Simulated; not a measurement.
How long does HSE06 take for Si50H22?

The system is a slab of composition Si50H22. A run at the HSE06-D3(BJ) level (72 atoms, 1×1×1 k mesh) took 7.2 s, on one NVIDIA H100 GPU and 4 threads of an AMD EPYC 7R13 (Zen 3). Every run below took under ten seconds.

Cell: 72 atoms, edges of 10.862, 10.862 and 23.428 Å, angles of 90°. Single points, run with an electronic-structure code. Settings: a 1×1×1 k mesh; no spin polarisation. Each one ran with one NVIDIA H100 GPU and 4 threads of an AMD EPYC 7R13 (Zen 3).

Method        Basis        Gap (eV)  Largest force (eV/Å)  Wall time  Notes
PBE           PAW, 420 eV  0.51      0.381                 2.4 s      also forces
RPBE          PAW, 420 eV  0.52      0.451                 2.4 s      also forces
r²SCAN        PAW, 500 eV  0.58      0.492                 4.7 s      also forces
HSE06-D3(BJ)  PAW, 420 eV  0.91      –                     7.2 s

No ratio to PBE is drawn for r²SCAN or HSE06-D3(BJ), since the runs differ in settings. The gap is 0.40 eV wider with HSE06-D3(BJ) than with PBE.

Each time is the wall time of a single run on a host shared with other jobs, which makes it rough. Other jobs may have used the GPU too. The program was a development build of December 2026, and later builds may differ in speed. Gaps lie between the cell's highest filled and lowest empty level on the k mesh. The results hold for the settings shown, and need not be converged.
